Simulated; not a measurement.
# Al2O3 at 2 levels of theory: results, times and hardware

The system is a periodic cell of composition Al2O3. A run at the HSE06 level (120 atoms, 1×1×1 shifted k mesh) took 17 min, on 7 threads of an Arm Neoverse V2.

Cell: 120 atoms, space group P1, edges of 9.548, 9.548 and 13.365 Å, angles of 90°, 90° and 120°, 8.79 Å³ per atom. Single points with forces, populations and analysis of states, computed with an electronic-structure code. Settings: plane waves to 420 eV with PAW; a 1×1×1 shifted k mesh; no spin polarisation; symmetry off. Each one ran with 7 threads of an Arm Neoverse V2.

| Method | Gap (eV) | Largest force (eV/Å) | Wall time | Notes |
| --- | --- | --- | --- | --- |
| PBEsol | 3.08 | 22.902 | 65 s | also stress |
| HSE06 | 4.68 | 23.101 | 17 min |  |

No ratio is drawn from the two times, since the runs differ in settings. From PBEsol to HSE06 the gap goes from 3.08 to 4.68 eV. The forces show that the atoms are well away from equilibrium.

The HSE06 run was launched with `dft run in.yaml --threads 7 --pin off --max-ram 26600MiB --runs-dir r --events-out ev --progress --plain`.

Times are wall-clock times, each measured once on a shared host, where other jobs can slow it. The times of the program are those of a development build of December 2026. Gaps are read on the k mesh, which can miss the band edges. The 1×1×1 mesh is coarse, and a denser one would cost more. Results belong to these settings; their convergence is not shown here.
